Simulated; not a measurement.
How long does CCSD(T) take for SiHSeO?

SiHSeO (SMILES [O][SiH]=[Se]) has 4 atoms, and is taken here as neutral and with spin multiplicity 2. A run at the CCSD(T)/def2-TZVPP level (135 basis functions) needed 69 s, on 2 threads of an Arm Neoverse V2. Every run below took under five minutes.

Neighbour distances: Si–Se 2.22 Å, Si–O 1.52 Å, Si–H 1.48 Å. Single points, run with an electronic-structure code. Settings: def2-TZVPP (135 functions); unrestricted. Hardware for each run: 2 threads of an Arm Neoverse V2.

Method     Energy (hartree)  Correlation energy (hartree)  Wall time  Notes
PBE-D4     −2766.33881       –                             5.0 s
r²SCAN-D4  −2766.84649       –                             11 s
B3LYP-D4   −2766.97852       –                             7.0 s
PBE0-D4    −2766.43158       –                             9.5 s
ωB97M-V    −2766.74406       –                             30 s
CCSD(T)    −2764.90697       −0.62577                      69 s       15 frozen orbitals

No ratio to PBE-D4 is drawn for the higher levels, because of different settings or searches for a lower state.

The CCSD(T) run was launched with:
    dft run in.yaml --threads 2 --pin off --events-out ev --progress --plain --max-ram 4352MiB

Times are wall-clock times, each measured once on a shared host, where other jobs can slow it. The times of the program are those of a development build of December 2026. Unless noted, its times include a search for a lower state from other starts. Results belong to these settings; their convergence is not shown here.
